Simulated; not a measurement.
# Ag3As: results and run times by method

The system is a crystal of composition Ag3As. A run at the r²SCAN level (4 atoms, 16×16×16 k mesh) finished in 3.9 min, on 1 thread of an Intel Xeon at 2.7 GHz. Every run below took under five minutes.

Cell: 4 atoms, space group I4/mmm, edges of 5.152 Å, angles of 132.5°, 132.5° and 69.5°, 18.24 Å³ per atom. Single points with forces, stress, bands on a path, DOS, Bader charges and populations, computed with an electronic-structure code. Settings: a 16×16×16 k mesh; no spin polarisation. Hardware for each run: 1 thread of an Intel Xeon at 2.7 GHz.
- PBE (plane waves to 420 eV with PAW): 2.4 min; no gap, pressure 0.0 GPa
- r²SCAN (plane waves to 500 eV with PAW): 3.9 min; no gap, pressure −2.1 GPa

No cost ratio is given, since the runs differ in settings.

The r²SCAN run was launched with `dft run input.yaml --threads 1 --pin off --max-ram 2560MiB --backend cpu --events-out ev --progress --plain --runs-dir out`.

Each time is the wall time of a single run on a shared host, where other jobs can slow it. The times of the program are those of a development build of December 2026. Results belong to these settings; their convergence is not shown here.
